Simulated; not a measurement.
# What PBEsol and r²SCAN cost for Co2NiSe4

The system is a crystal of composition Co2NiSe4. A relaxation of cell and atoms at the r²SCAN level (7 atoms, 10×10×8 k mesh) finished in 24 min, on 2 threads of an Arm Neoverse V2.

Starting cell: 7 atoms, space group C2/m, edges of 6.365, 6.365 and 6.118 Å, angles of 117.9°, 117.9° and 32.3°, 16.53 Å³ per atom. Relaxations of cell and atoms, computed with an electronic-structure code. Settings: a 10×10×8 k mesh.
- PBEsol (plane waves to 420 eV with PAW; no spin polarisation): 2.1 min on 2 threads of an AMD EPYC 9R45 (Zen 5); relaxed volume 15.63 Å³/atom, no gap
- r²SCAN (plane waves to 500 eV with PAW; spin-polarised; also populations): 24 min on 2 threads of an Arm Neoverse V2; relaxed volume 16.56 Å³/atom, no gap, net moment 0.94 μB

No ratio is drawn from the two times, since the runs differ in hardware and settings.

The r²SCAN run was launched with `dft run input.yaml --threads 2 --pin off --max-ram 5120MiB --backend cpu --events-out ev --progress --plain --runs-dir out`.

Each time is the wall time of a single run on a shared host, where other jobs can slow it. The program was a development build of December 2026, and later builds may differ in speed. With spin, its times can include a search for a lower state. Some runs may not have reached the lowest state. Results belong to these settings; their convergence is not shown here.
